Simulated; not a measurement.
# How long does CCSD(T) take for C5H7N3S?

C5H7N3S (SMILES N=CC(S)n1ccnc1) has 16 atoms, and is taken here as neutral and with spin multiplicity 1. A run at the CCSD(T)/def2-SVP level (165 basis functions) needed 85 s, on 4 threads of an Arm Neoverse V1.

Neighbour distances include: C–S 1.85 Å, C–N 1.27 to 1.45 Å, C–C 1.38 to 1.53 Å, S–H 1.36 Å. Single points, computed with an electronic-structure code. Each run used 4 threads of an Arm Neoverse V1.
- MP2 (def2-TZVPP, 388 functions; 13 frozen orbitals): 19 s; energy −755.97104 hartree, correlation energy −1.58545 hartree
- CCSD(T) (def2-SVP, 165 functions; 13 frozen orbitals): 85 s; energy −755.24539 hartree, correlation energy −1.39738 hartree

No cost ratio is given, since the runs differ in settings.

Another geometry was used too. Neighbour distances include: C–S 1.87 Å, C–N 1.25 to 1.42 Å, C–C 1.36 to 1.51 Å, S–H 1.33 Å. Single point, run with an electronic-structure code. Settings: def2-SVP (165 functions); no search from other starts. r²SCAN-D4 took 3.0 s on 4 threads of an Arm Neoverse V1. Result: energy −756.53157 hartree.

The CCSD(T)/def2-SVP run was launched with `dft run input.yaml --threads 4 --pin off --max-ram 7830MiB --events-out events.jsonl --progress --plain --runs-dir runs`.

Each time is the wall time of a single run on a shared host, where other jobs can slow it. The times of the program are those of a development build of December 2026. Unless noted, its times include a search for a lower state from other starts. Results belong to these settings; their convergence is not shown here.
